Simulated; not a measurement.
# C3H4Al: results and run times by method

C3H4Al (SMILES C=C=[CH][AlH+]) has 8 atoms, and is taken here with a charge of +1 and with spin multiplicity 1. A run at the r²SCAN-D4/def2-SVP level (80 basis functions) took 2.3 s, on 2 threads of an Intel Xeon at 2.5 GHz (Skylake/Cascade Lake). Every run below took under ten seconds.

Neighbour distances: Al–C 1.93 Å, C–C 1.29 to 1.32 Å, Al–H 1.54 Å, C–H 1.08 to 1.10 Å. Single points, computed with an electronic-structure code. Each one ran with 2 threads of an Intel Xeon at 2.5 GHz (Skylake/Cascade Lake).

| Method | Basis | Energy (hartree) | Wall time | Notes |
| --- | --- | --- | --- | --- |
| r²SCAN-D4 | def2-SVP (80 functions) | −358.53125 | 2.3 s | no search from other starts |
| HF | STO-3G (28 functions) | −353.29303 | 0.31 s |  |

No cost ratio is given, since the runs differ in settings.

The r²SCAN-D4/def2-SVP run was launched with `dft run input.yaml --threads 2 --pin off --max-ram 4350MiB --events-out events.jsonl --progress --plain --runs-dir runs`.

Each time is the wall time of a single run on a host shared with other jobs, which makes it rough. The times of the program are those of a development build of December 2026. Unless noted, its times include a search for a lower state from other starts. Results belong to these settings; their convergence is not shown here.
